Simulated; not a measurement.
# How long does r²SCAN take for AgHgPS3?

The system is a crystal of composition AgHgPS3. A run at the r²SCAN level (12 atoms, 4×5×5 k mesh) finished in 3.0 min, on 1 thread of an Intel Xeon Platinum 8375C (Ice Lake), building on an earlier run.

Starting cell: 12 atoms, space group Cc, edges of 7.690, 6.512 and 6.512 Å, angles of 119°, 77.5° and 77.5°, 21.50 Å³ per atom. Relaxation of cell and atoms, run with an electronic-structure code. Further output: DOS, populations and fields on a grid. Settings: plane waves to 420 eV with PAW; a 3×4×4 k mesh; no spin polarisation; started from an earlier run. PBE took 2.2 min on 2 threads of an Intel Xeon 6975P-C (Granite Rapids). Result: relaxed volume 22.93 Å³/atom, gap 1.17 eV.

Another cell: 12 atoms, space group Cc, edges of 7.624, 6.456 and 6.456 Å, angles of 119°, 77.5° and 77.5°, 20.96 Å³ per atom. Single point with forces, stress, bands on a path, DOS, populations and fields on a grid, run with an electronic-structure code. Settings: plane waves to 500 eV with PAW; a 4×5×5 k mesh; no spin polarisation; started from an earlier run. r²SCAN took 3.0 min on 1 thread of an Intel Xeon Platinum 8375C (Ice Lake). Result: gap 1.59 eV, pressure 0.7 GPa, largest force 1.595 eV/Å.

The forces show that the atoms are well away from equilibrium.

The r²SCAN run was launched with `dft run input.yaml --threads 1 --pin off --max-ram 2560MiB --backend cpu --events-out ev --progress --plain --runs-dir out`.

Each time is the wall time of a single run on a shared host, where other jobs can slow it. The times of the program are those of a development build of December 2026. Gaps are read on the k mesh, which can miss the band edges. The results hold for the settings shown, and need not be converged.
